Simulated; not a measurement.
How long does r²SCAN take for C5H7NSi?

C5H7NSi (SMILES C=C1C[SiH2]C1C#N) has 14 atoms, and is taken here as neutral and with spin multiplicity 1. A run at the r²SCAN-D4/def2-SVP level (137 basis functions) needed 2.1 s, on 4 threads of an Arm Neoverse V2. Every run below took under ten seconds.

Neighbour distances include: Si–C 1.91 to 1.94 Å, C–N 1.15 Å, C–C 1.32 to 1.52 Å, Si–H 1.46 Å. Single points, computed with an electronic-structure code. Each one ran with 4 threads of an Arm Neoverse V2.

Method     Basis                     Energy (hartree)  Wall time  Notes
r²SCAN-D4  def2-SVP (137 functions)  −538.46905        2.1 s      no search from other starts
HF         STO-3G (46 functions)     −530.38975        0.16 s

No cost ratio is given, since the runs differ in settings.

The r²SCAN-D4/def2-SVP run was launched with:
    dft run input.yaml --threads 4 --pin off --max-ram 7830MiB --events-out events.jsonl --progress --plain --runs-dir runs

Each time is the wall time of a single run on a host shared with other jobs, which makes it rough. The times of the program are those of a development build of December 2026. Unless noted, its times include a search for a lower state from other starts. Results belong to these settings; their convergence is not shown here.
